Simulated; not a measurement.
# CH6Si3 at 2 levels of theory: results, times and hardware

CH6Si3 (SMILES C[Si](=[Si])[SiH3]) has 10 atoms, and is taken here as neutral and with spin multiplicity 1. A run at the r²SCAN-D4/def2-SVP level (98 basis functions) took 4.5 s, on 2 threads of an Intel Xeon at 2.5 GHz (Skylake/Cascade Lake). Every run below took under ten seconds.

Neighbour distances: Si–Si 2.20 to 2.31 Å, Si–C 1.92 Å, Si–H 1.48 Å, C–H 1.09 Å. Single points, run with an electronic-structure code. Each one ran with 2 threads of an Intel Xeon at 2.5 GHz (Skylake/Cascade Lake).

| Method | Basis | Energy (hartree) | Wall time | Notes |
| --- | --- | --- | --- | --- |
| r²SCAN-D4 | def2-SVP (98 functions) | −909.68281 | 4.5 s | no search from other starts |
| HF | STO-3G (38 functions) | −897.56555 | 1.0 s |  |

No ratio is drawn from the two times, since the runs differ in settings.

The r²SCAN-D4/def2-SVP run was launched with `dft run input.yaml --threads 2 --pin off --max-ram 4350MiB --events-out events.jsonl --progress --plain --runs-dir runs`.

Times are wall-clock times, each measured once on a host shared with other jobs, which makes it rough. The program was a development build of December 2026, and later builds may differ in speed. Unless noted, its times include a search for a lower state from other starts. The results hold for the settings shown, and need not be converged.
